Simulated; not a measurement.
# CH5FInN: results and run times by method

CH5FInN (SMILES C[NH][InH][F]) has 9 atoms, and is taken here as neutral and with spin multiplicity 1. A run at the CCSD(T)/def2-SVP level (93 basis functions) finished in 44 s, on 1 thread of an Arm Neoverse V2. Every run below took under five minutes.

Neighbour distances include: In–F 1.96 Å, In–N 1.98 Å, C–N 1.45 Å, In–H 1.68 Å. Single points, computed with an electronic-structure code. Settings: def2-SVP (93 functions); core potential. Each one ran with 1 thread of an Arm Neoverse V2.

| Method | Energy (hartree) | Correlation energy (hartree) | HOMO–LUMO gap (eV) | Wall time | Notes |
| --- | --- | --- | --- | --- | --- |
| BLYP | −385.59133 | – | 3.68 | 7.8 s |  |
| PBE | −385.47476 | – | 3.76 | 7.8 s |  |
| r²SCAN | −385.66552 | – | 4.25 | 15 s |  |
| HF | −383.72653 | – | 11.41 | 3.9 s |  |
| B3LYP | −385.76313 | – | 5.24 | 9.3 s |  |
| PBE0 | −385.48571 | – | 5.73 | 9.3 s |  |
| ωB97M-V | −385.56271 | – | 9.60 | 81 s |  |
| B2PLYP | −385.24001 | – | – | 14 s | 7 frozen orbitals |
| MP2 | −384.32138 | −0.59485 | – | 4.5 s | 7 frozen orbitals |
| RPA@PBE | −384.62973 | −0.95832 | – | 18 s | 7 frozen orbitals |
| CCSD(T) | −384.37111 | −0.64458 | – | 44 s | 7 frozen orbitals |

With matching settings and hardware, ωB97M-V took about 10 times as long as PBE, B2PLYP about 1.8 times and MP2 about 0.58 times. A ratio under one can come from fewer iterations or a quieter host. No ratio to PBE is drawn for RPA@PBE or CCSD(T), because of different settings or searches for a lower state. MP2 gives 92 % of the correlation energy of CCSD(T).

The CCSD(T) run was launched with `dft run run.yaml --threads 1 --pin off --max-ram 2610MiB --events-out events.jsonl --progress --plain --runs-dir runs`.

Times are wall-clock times, each measured once on a host shared with other jobs, which makes it rough. The program was a development build of December 2026, and later builds may differ in speed. Unless noted, its times include a search for a lower state from other starts. The results hold for the settings shown, and need not be converged.
